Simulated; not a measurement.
# Timings for C4H6N2Se: r²SCAN, CCSD(T) and more

C4H6N2Se (SMILES Cc1nc[se]c1N) has 13 atoms, and is taken here as neutral and with spin multiplicity 1. A run at the CCSD(T)/def2-SVP level (146 basis functions) needed 43 s, on 4 threads of an Arm Neoverse V1.

Neighbour distances include: C–Se 1.87 to 1.88 Å, C–N 1.28 to 1.38 Å, C–C 1.38 to 1.50 Å, N–H 1.01 Å. Single points, computed with an electronic-structure code. Hardware for each run: 4 threads of an Arm Neoverse V1.

| Method | Basis | Energy (hartree) | Correlation energy (hartree) | Wall time | Notes |
| --- | --- | --- | --- | --- | --- |
| MP2 | def2-TZVPP (318 functions) | −2665.11084 | −1.33743 | 11 s | 15 frozen orbitals |
| CCSD(T) | def2-SVP (146 functions) | −2664.35867 | −1.18266 | 43 s | 15 frozen orbitals |

No cost ratio is given, since the runs differ in settings.

Another geometry was used too. Neighbour distances include: C–Se 1.88 to 1.90 Å, C–N 1.27 to 1.38 Å, C–C 1.37 to 1.50 Å, N–H 1.01 Å. Single point, run with an electronic-structure code. Settings: def2-SVP (146 functions); no search from other starts. r²SCAN-D4 took 2.4 s on 4 threads of an Arm Neoverse V1. Result: energy −2666.43675 hartree.

The CCSD(T)/def2-SVP run was launched with `dft run input.yaml --threads 4 --pin off --max-ram 7830MiB --events-out events.jsonl --progress --plain --runs-dir runs`.

Each time is the wall time of a single run on a shared host, where other jobs can slow it. The times of the program are those of a development build of December 2026. Unless noted, its times include a search for a lower state from other starts. Results belong to these settings; their convergence is not shown here.
